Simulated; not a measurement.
# The cost of calculations on C4ClCoO4

C4ClCoO4 has 10 atoms, and is taken here as neutral and with spin multiplicity 3, which need not be its ground state. A run at the PBE0-D4/def2-TZVP level (330 basis functions) took 23 s, on 4 threads of an Arm Neoverse V1, building on an earlier run. Every run below took under a minute.

Neighbour distances: Co–Cl 2.36 Å, Co–C 1.86 to 1.99 Å, C–O 1.14 Å. Single points, computed with an electronic-structure code. Settings: unrestricted; no search from other starts. Hardware for each run: 4 threads of an Arm Neoverse V1.
- PBE-D4 (def2-TZVP, 330 functions; started from an earlier run): 9.5 s; energy −2295.72669 hartree
- B97M-V (def2-TZVP, 330 functions; started from an earlier run): 30 s; energy −2296.09686 hartree
- r²SCAN-D4 (def2-TZVP, 330 functions; started from an earlier run): 22 s; energy −2296.34569 hartree
- HF (STO-3G, 67 functions): 3.5 s; energy −2265.96096 hartree
- PBE0-D4 (def2-TZVP, 330 functions; started from an earlier run): 23 s; energy −2295.69962 hartree
- r²SCAN0-D4 (def2-TZVP, 330 functions; started from an earlier run): 32 s; energy −2296.17881 hartree

No ratio to PBE-D4/def2-TZVP is drawn for the higher levels, because of a start from an earlier run. ⟨S²⟩ of the unrestricted determinant reaches 3.90, against 2.00 for a pure spin state.

The PBE0-D4/def2-TZVP run was launched with `dft run in.yaml --threads 4 --pin off --events-out ev --progress --plain --max-ram 4787MiB`.

Each time is the wall time of a single run on a shared host, where other jobs can slow it. The program was a development build of December 2026, and later builds may differ in speed. The results hold for the settings shown, and need not be converged.
